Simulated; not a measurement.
CH6AsGaO at 11 levels of theory: results, times and hardware

CH6AsGaO (SMILES [GaH2][CH2]O[AsH2]) has 10 atoms, and is taken here as neutral and with spin multiplicity 1. A run at the CCSD(T)/def2-SVP level (122 basis functions) needed 24 s, on 2 threads of an Arm Neoverse V2. Every run below took under a minute.

Neighbour distances include: As–O 1.81 Å, Ga–C 1.98 Å, C–O 1.44 Å, As–H 1.53 to 1.54 Å. Single points, run with an electronic-structure code. Each run used 2 threads of an Arm Neoverse V2.

Method     Basis                       Energy (hartree)  Correlation energy (hartree)  HOMO–LUMO gap (eV)  Dipole (D)  Wall time  Notes
LDA        def2-TZVPP (242 functions)  −4270.41082       –                             3.53                –           2.3 s
revPBE-D4  def2-TZVPP (242 functions)  −4277.33406       –                             3.74                –           4.0 s
B97M-V     def2-TZVPP (242 functions)  −4276.86763       –                             4.13                –           22 s
r²SCAN-D4  def2-TZVPP (242 functions)  −4277.58522       –                             4.18                1.41        10 s       also forces
HSE06-D4   def2-TZVPP (242 functions)  −4277.00858       –                             4.96                –           8.0 s
LC-ωPBE    def2-TZVPP (242 functions)  −4277.04752       –                             10.51               –           6.0 s
PBE0-D4    def2-TZVPP (242 functions)  −4277.01401       –                             5.73                –           7.5 s
PBE-QIDH   def2-TZVPP (242 functions)  −4276.33181       –                             –                   –           13 s       20 frozen orbitals
MP2        def2-TZVPP (242 functions)  −4274.58725       −0.91755                      –                   –           8.0 s      20 frozen orbitals
RPA@PBE    def2-TZVPP (242 functions)  −4275.05383       −1.46534                      –                   –           11 s       20 frozen orbitals
CCSD(T)    def2-SVP (122 functions)    −4273.83353       −0.83159                      –                   –           24 s       20 frozen orbitals

On like hardware and at like settings, PBE-QIDH/def2-TZVPP took about 5.8 times as long as LDA/def2-TZVPP, MP2/def2-TZVPP about 3.5 times and RPA@PBE/def2-TZVPP about 4.7 times. No ratio to LDA/def2-TZVPP is drawn for r²SCAN-D4/def2-TZVPP or CCSD(T)/def2-SVP, since the runs differ in settings.

The CCSD(T)/def2-SVP run was launched with:
    dft run in.yaml --threads 2 --pin off --events-out ev --progress --plain --max-ram 4352MiB

Each time is the wall time of a single run on a host shared with other jobs, which makes it rough. The times of the program are those of a development build of December 2026. Unless noted, its times include a search for a lower state from other starts. Results belong to these settings; their convergence is not shown here.
